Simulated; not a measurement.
# What r²SCAN0 and r²SCAN50 cost for CH3BOS

CH3BOS (SMILES B1OCS1) has 7 atoms, and is taken here as neutral and with spin multiplicity 3, which need not be its ground state. A run at the r²SCAN50-D3(BJ)/x2c-TZVPPall level (177 basis functions) needed 66 s, on 2 threads of an Arm Neoverse V1.

Neighbour distances include: C–S 1.84 Å, B–S 1.81 Å, C–O 1.42 Å, B–O 1.37 Å. Single point with forces, computed with an electronic-structure code. Settings: STO-3G (27 functions); unrestricted. r²SCAN0-D3(BJ) took 2.9 s on 2 threads of an Arm Neoverse V1. Result: energy −531.70331 hartree, dipole 4.09 D.

Another geometry was used too. Neighbour distances include: C–S 1.74 Å, B–S 1.71 Å, C–O 1.26 Å, B–O 1.52 Å. The geometry need not be a minimum. Single point with forces, computed with an electronic-structure code. Settings: x2c-TZVPPall (177 functions); restricted open-shell. r²SCAN50-D3(BJ) took 66 s on 2 threads of an Arm Neoverse V1. Result: energy −539.02185 hartree, dipole 3.60 D.

The r²SCAN50-D3(BJ)/x2c-TZVPPall run was launched with `dft run in.yaml --threads 2 --pin off --events-out ev --progress --plain --max-ram 4352MiB`.

Each time is the wall time of a single run on a shared host, where other jobs can slow it. The program was a development build of December 2026, and later builds may differ in speed. Unless noted, its times include a search for a lower state from other starts. Results belong to these settings; their convergence is not shown here.
